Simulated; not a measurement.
# What PBE and CCSD(T) cost for CH3LiOSi

CH3LiOSi has 7 atoms, and is taken here as neutral and with spin multiplicity 1. A run at the CCSD(T)/def2-TZVPP level (165 basis functions) finished in 28 s, on 2 threads of an Arm Neoverse V1. Every run below took under a minute.

Neighbour distances: Si–O 1.60 Å, Si–C 1.92 Å, Li–O 1.63 Å, C–H 1.09 to 1.10 Å. Single points, computed with an electronic-structure code. Settings: def2-TZVPP (165 functions). Hardware for each run: 2 threads of an Arm Neoverse V1.
- PBE-D4: 1.8 s; energy −411.95680 hartree
- r²SCAN-D4: 3.7 s; energy −412.16492 hartree
- B3LYP-D4: 3.1 s; energy −412.30167 hartree
- PBE0-D4: 2.9 s; energy −411.98907 hartree, HOMO–LUMO gap 3.20 eV
- ωB97M-V: 9.0 s; energy −412.19363 hartree
- CCSD(T) (7 frozen orbitals): 28 s; energy −411.58187 hartree, correlation energy −0.61254 hartree

On like hardware and at like settings, r²SCAN-D4 took about 2.0 times as long as PBE-D4, ωB97M-V about 5.0 times and CCSD(T) about 15 times.

The CCSD(T) run was launched with `dft run in.yaml --threads 2 --pin off --events-out ev --progress --plain --max-ram 4352MiB`.

Each time is the wall time of a single run on a host shared with other jobs, which makes it rough. The program was a development build of December 2026, and later builds may differ in speed. Unless noted, its times include a search for a lower state from other starts. Results belong to these settings; their convergence is not shown here.
